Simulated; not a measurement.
# Sr2HfO4 at 5 levels of theory: results, times and hardware

The system is a crystal of composition Sr2HfO4. A run at the HSE06 level (7 atoms, 6×6×6 k mesh) took 2.3 min, on 4 threads of an AMD EPYC 9R45 (Zen 5). Every run below took under five minutes.

Cell: 7 atoms, space group I4/mmm, edges of 6.998 Å, angles of 146°, 146° and 48.8°, 15.23 Å³ per atom. Single points with forces, stress and bands on a path, run with an electronic-structure code. Settings: no spin polarisation. Hardware for each run: 4 threads of an AMD EPYC 9R45 (Zen 5).

| Method | Basis | k mesh | Gap (eV) | Pressure (GPa) | Largest force (eV/Å) | Wall time | Notes |
| --- | --- | --- | --- | --- | --- | --- | --- |
| PBE | PAW, 420 eV | 8×8×8 | 3.74 | 3.1 | 0.218 | 3.2 s | also fields on a grid |
| r²SCAN | PAW, 500 eV | 8×8×8 | 4.28 | 0.0 | 0.000 | 4.0 s |  |
| HSE06 | PAW, 420 eV | 6×6×6 | 5.27 | 0.0 | 0.074 | 2.3 min |  |
| PBE0 | PAW, 420 eV | 6×6×6 | 6.02 | 0.0 | 0.072 | 2.3 min |  |

No ratio to PBE is drawn for r²SCAN, HSE06 or PBE0, since the runs differ in settings.

Starting cell: 7 atoms, space group I4/mmm, edges of 7.037 Å, angles of 145.9°, 145.9° and 49°, 15.58 Å³ per atom. Relaxations of cell and atoms, run with an electronic-structure code. Settings: an 8×8×8 k mesh; no spin polarisation.

| Method | Basis | Relaxed volume (Å³/atom) | Gap (eV) | Wall time | Hardware |
| --- | --- | --- | --- | --- | --- |
| PBEsol | PAW, 420 eV | 15.03 | 3.61 | 15 s | 4 threads, AMD EPYC 9R45 (Zen 5) |
| r²SCAN | PAW, 500 eV | 15.23 | 4.28 | 39 s | 4 threads, Intel Xeon Platinum 8488C (Sapphire Rapids) |

No cost ratio is given, since the runs differ in hardware and settings.

The HSE06 run was launched with `dft run input.yaml --threads 4 --pin off --max-ram 6451MiB --backend cpu --events-out ev --progress --plain --runs-dir out`.

Times are wall-clock times, each measured once on a host shared with other jobs, which makes it rough. The times of the program are those of a development build of December 2026. Gaps are read on the k mesh, which can miss the band edges. The results hold for the settings shown, and need not be converged.
